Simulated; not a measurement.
# Timings for C4H6MgO2: PBE0, CCSD(T) and more

C4H6MgO2 (SMILES [CH3][Mg-]1[O]C=CC=[O+]1) has 13 atoms, and is taken here as neutral and with spin multiplicity 3, which need not be its ground state. A run at the CCSD(T)/def2-SVP level (132 basis functions) took 80 s, on 2 threads of an AMD EPYC 9R45 (Zen 5). Every run below took under five minutes.

Neighbour distances include: Mg–O 1.97 Å, Mg–C 2.09 Å, C–O 1.29 Å, C–C 1.44 Å. Single points, computed with an electronic-structure code. Settings: unrestricted. Hardware for each run: 2 threads of an AMD EPYC 9R45 (Zen 5).
- MP2 (def2-TZVPP, 302 functions; 7 frozen orbitals): 15 s; energy −505.67909 hartree, correlation energy −1.28656 hartree
- CCSD(T) (def2-SVP, 132 functions; 7 frozen orbitals): 80 s; energy −504.96009 hartree, correlation energy −0.99300 hartree

No ratio is drawn from the two times, since the runs differ in settings.

Another geometry was used too. Neighbour distances include: Mg–O 1.97 Å, Mg–C 2.09 Å, C–O 1.26 Å, C–C 1.40 Å. Single point, run with an electronic-structure code. Settings: def2-SVPD (195 functions); unrestricted. PBE0 took 6.3 s on 2 threads of an AMD EPYC 9R45 (Zen 5). Result: energy −505.78745 hartree.

The CCSD(T)/def2-SVP run was launched with `dft run input.yaml --threads 2 --pin off --max-ram 6090MiB --events-out events.jsonl --progress --plain --runs-dir runs`.

Each time is the wall time of a single run on a shared host, where other jobs can slow it. The program was a development build of December 2026, and later builds may differ in speed. Unless noted, its times include a search for a lower state from other starts. Results belong to these settings; their convergence is not shown here.
